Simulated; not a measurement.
Lu2NiO4: results and run times by method

The system is a crystal of composition Lu2NiO4. A run at the r²SCAN level (7 atoms, 6×6×10 k mesh) finished in 41 s, on 1 thread of an Arm Neoverse V2. Every run below took under a minute.

Starting cell: 7 atoms, space group P4/mmm, edges of 5.530, 5.530 and 3.216 Å, angles of 90°, 14.05 Å³ per atom. Relaxation of cell and atoms, run with an electronic-structure code. Further output: populations. Settings: plane waves to 420 eV with PAW; a 2×2×4 k mesh; spin-polarised. PBE took 55 s on 1 thread of an Arm Neoverse V2. Result: relaxed volume 12.04 Å³/atom, gap 0.66 eV.

Another cell: 7 atoms, space group P4/mmm, edges of 5.265, 5.265 and 3.028 Å, angles of 90°, 11.99 Å³ per atom. Single point with forces and stress, computed with an electronic-structure code. Settings: plane waves to 500 eV with PAW; a 6×6×10 k mesh; no spin polarisation. r²SCAN took 41 s on 1 thread of an Arm Neoverse V2. Result: gap 1.03 eV, pressure −5.4 GPa, largest force 0.335 eV/Å.

The r²SCAN run was launched with:
    dft run input.yaml --threads 1 --pin off --max-ram 2560MiB --backend cpu --events-out ev --progress --plain --runs-dir out

Times are wall-clock times, each measured once on a shared host, where other jobs can slow it. The program was a development build of December 2026, and later builds may differ in speed. Gaps are read on the k mesh, which can miss the band edges. Some runs may not have reached the lowest state. The results hold for the settings shown, and need not be converged.
